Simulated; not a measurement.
# The cost of calculations on AlGeSiH4

AlGeSiH4 has 7 atoms, and is taken here as neutral and with spin multiplicity 2. A run at the r²SCAN-D4/def2-SVP level (88 basis functions) took 5.4 s, on 2 threads of an Arm Neoverse V2. Every run below took under ten seconds.

Neighbour distances: Ge–Si 2.38 Å, Al–Ge 2.79 Å, Al–H 1.56 to 1.78 Å. Single points, run with an electronic-structure code. Settings: unrestricted. Each one ran with 2 threads of an Arm Neoverse V2.

| Method | Basis | Energy (hartree) | Wall time | Notes |
| --- | --- | --- | --- | --- |
| r²SCAN-D4 | def2-SVP (88 functions) | −2610.70754 | 5.4 s | no search from other starts |
| HF | STO-3G (40 functions) | −2578.48095 | 1.3 s |  |

No ratio is drawn from the two times, since the runs differ in settings.

The r²SCAN-D4/def2-SVP run was launched with `dft run input.yaml --threads 2 --pin off --max-ram 4350MiB --events-out events.jsonl --progress --plain --runs-dir runs`.

Times are wall-clock times, each measured once on a shared host, where other jobs can slow it. The times of the program are those of a development build of December 2026. Unless noted, its times include a search for a lower state from other starts. Results belong to these settings; their convergence is not shown here.
